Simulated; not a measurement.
What PBE and CCSD(T) cost for GaP2

GaP2 has 3 atoms, and is taken here with a charge of −1 and with spin multiplicity 3, which need not be its ground state. A run at the CCSD(T)/def2-TZVPPD level (150 basis functions) took 11 s, on 4 threads of an Intel Xeon at 2.6 GHz, building on an earlier run. Every run below took under a minute.

Neighbour distances: Ga–P 2.48 Å, P–P 2.08 Å. Single points, run with an electronic-structure code. Settings: unrestricted; no search from other starts. Hardware for each run: 4 threads of an Intel Xeon at 2.6 GHz.

Method      Basis                        Energy (hartree)  Correlation energy (hartree)  Wall time  Notes
PBE-D4      def2-TZVPD (140 functions)   −2607.02932       –                             1.3 s      started from an earlier run
revPBE-D4   def2-TZVPD (140 functions)   −2607.36893       –                             1.3 s      started from an earlier run
B97M-V      def2-TZVPD (140 functions)   −2607.07309       –                             4.0 s      started from an earlier run
r²SCAN-D4   def2-TZVPD (140 functions)   −2607.56159       –                             3.1 s      started from an earlier run
HF          STO-3G (36 functions)        −2574.71715       –                             0.40 s
PBE0-D4     def2-TZVPD (140 functions)   −2607.11518       –                             2.1 s      started from an earlier run
r²SCAN0-D4  def2-TZVPD (140 functions)   −2607.52331       –                             3.6 s      started from an earlier run
ωB97M-V     def2-TZVPD (140 functions)   −2607.47389       –                             5.5 s      started from an earlier run
MP2         def2-TZVPD (140 functions)   −2605.25440       −0.48459                      2.0 s      19 frozen orbitals; started from an earlier run
RPA@PBE     def2-TZVPD (140 functions)   −2605.50863       −0.79264                      1.9 s      19 frozen orbitals; started from an earlier run
CCSD(T)     def2-TZVPPD (150 functions)  −2605.30881       −0.53892                      11 s       19 frozen orbitals; started from an earlier run

No ratio to PBE-D4/def2-TZVPD is drawn for the higher levels, because of different settings or a start from an earlier run. The highest filled level lies above zero in at least one run, where the extra charge is then held only by the finite basis. ⟨S²⟩ of the unrestricted determinant reaches 2.90, against 2.00 for a pure spin state.

The CCSD(T)/def2-TZVPPD run was launched with:
    dft run in.yaml --threads 4 --pin off --events-out ev --progress --plain --max-ram 3916MiB

Times are wall-clock times, each measured once on a host shared with other jobs, which makes it rough. The program was a development build of December 2026, and later builds may differ in speed. The results hold for the settings shown, and need not be converged.
